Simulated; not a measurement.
# The cost of calculations on C6H15BrSn

C6H15BrSn has 23 atoms, and is taken here as neutral and with spin multiplicity 3, which need not be its ground state. A run at the PBE0-D4/def2-TZVP level (374 basis functions) took 2.0 min, on 4 threads of an Intel Xeon 6975P-C (Granite Rapids).

Neighbour distances: Sn–Br 2.56 Å, Sn–C 2.19 Å, C–C 1.53 Å, C–H 1.11 Å. Single points, run with an electronic-structure code. Settings: def2-TZVP (374 functions); unrestricted; no search from other starts; core potential. Each run used 4 threads of an Intel Xeon 6975P-C (Granite Rapids).

| Method | Energy (hartree) | Wall time | Notes |
| --- | --- | --- | --- |
| PBE-D4 | −3025.37031 | 19 s | started from an earlier run |
| r²SCAN-D4 | −3025.99634 | 37 s | started from an earlier run |
| PBE0-D4 | −3025.49592 | 2.0 min |  |

No ratio to PBE-D4 is drawn for r²SCAN-D4 or PBE0-D4, because of different settings or a start from an earlier run.

The PBE0-D4 run was launched with `dft run in.yaml --threads 4 --pin off --events-out ev --progress --plain --max-ram 6963MiB`.

Each time is the wall time of a single run on a shared host, where other jobs can slow it. The program was a development build of December 2026, and later builds may differ in speed. The results hold for the settings shown, and need not be converged.
